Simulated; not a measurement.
# C6H4FN: results and run times by method

C6H4FN (SMILES C#Cn1cccc1F) has 12 atoms, and is taken here as neutral and with spin multiplicity 1. A run at the r²SCAN-D4/def2-SVP level (132 basis functions) took 1.8 s, on 2 threads of an Intel Xeon Platinum 8488C (Sapphire Rapids). Every run below took under ten seconds.

Neighbour distances: C–F 1.34 Å, C–N 1.34 to 1.37 Å, C–C 1.20 to 1.42 Å, C–H 1.05 to 1.07 Å. Single points, run with an electronic-structure code. Each run used 2 threads of an Intel Xeon Platinum 8488C (Sapphire Rapids).
- r²SCAN-D4 (def2-SVP, 132 functions; no search from other starts): 1.8 s; energy −385.03389 hartree, HOMO–LUMO gap 4.77 eV
- HF (STO-3G, 44 functions): 0.36 s; energy −378.39795 hartree

No cost ratio is given, since the runs differ in settings.

The r²SCAN-D4/def2-SVP run was launched with `dft run input.yaml --threads 2 --pin off --max-ram 5220MiB --events-out events.jsonl --progress --plain --runs-dir runs`.

Each time is the wall time of a single run on a shared host, where other jobs can slow it. The program was a development build of December 2026, and later builds may differ in speed. Unless noted, its times include a search for a lower state from other starts. Results belong to these settings; their convergence is not shown here.
